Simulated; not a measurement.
# What PBE and HSE06 cost for Al48C2N46

The system is a supercell of composition Al48C2N46 with a charge of −1 per cell. A run at the HSE06 level (96 atoms, 1×1×1 k mesh) finished in 90 s, on one NVIDIA H100 GPU and 4 threads of an AMD EPYC 7R13 (Zen 3). Every run below took under five minutes.

Cell: 96 atoms, edges of 9.341, 10.787 and 9.967 Å, angles of 90°, 10.46 Å³ per atom. Single points with forces, populations and analysis of states, run with an electronic-structure code. Settings: spin-polarised. Hardware for each run: one NVIDIA H100 GPU and 4 threads of an AMD EPYC 7R13 (Zen 3).

| Method | Basis | k mesh | Gap (eV) | Largest force (eV/Å) | Net moment (μB) | Wall time | Notes |
| --- | --- | --- | --- | --- | --- | --- | --- |
| PBE | PAW, 420 eV | 1×1×1 shifted | 0.73 | 0.044 | 1.00 | 33 s | symmetry off |
| PBEsol | PAW, 420 eV | 1×1×1 | 0.65 | 0.085 | 1.00 | 31 s |  |
| r²SCAN | PAW, 500 eV | 1×1×1 shifted | 1.21 | 0.046 | 1.00 | 38 s | symmetry off |
| HSE06 | PAW, 420 eV | 1×1×1 | 1.89 | 0.135 | 1.00 | 90 s |  |

No ratio to PBE is drawn for r²SCAN or HSE06, since the runs differ in settings. The gap is 1.24 eV wider with HSE06 than with PBEsol. A busy host probably lengthened the runs of PBE, PBEsol and r²SCAN.

The HSE06 run was launched with `dft run in.yaml --threads 4 --pin off --max-ram 61750MiB --runs-dir r --events-out ev --progress --plain --backend cuda --devices 0, --max-vram 37GiB`.

Times are wall-clock times, each measured once on a host shared with other jobs, which makes it rough. Other jobs may have used the GPU too. The program was a development build of December 2026, and later builds may differ in speed. With spin, its times can include a search for a lower state. Gaps lie between the cell's highest filled and lowest empty level on the k mesh. The results hold for the settings shown, and need not be converged.
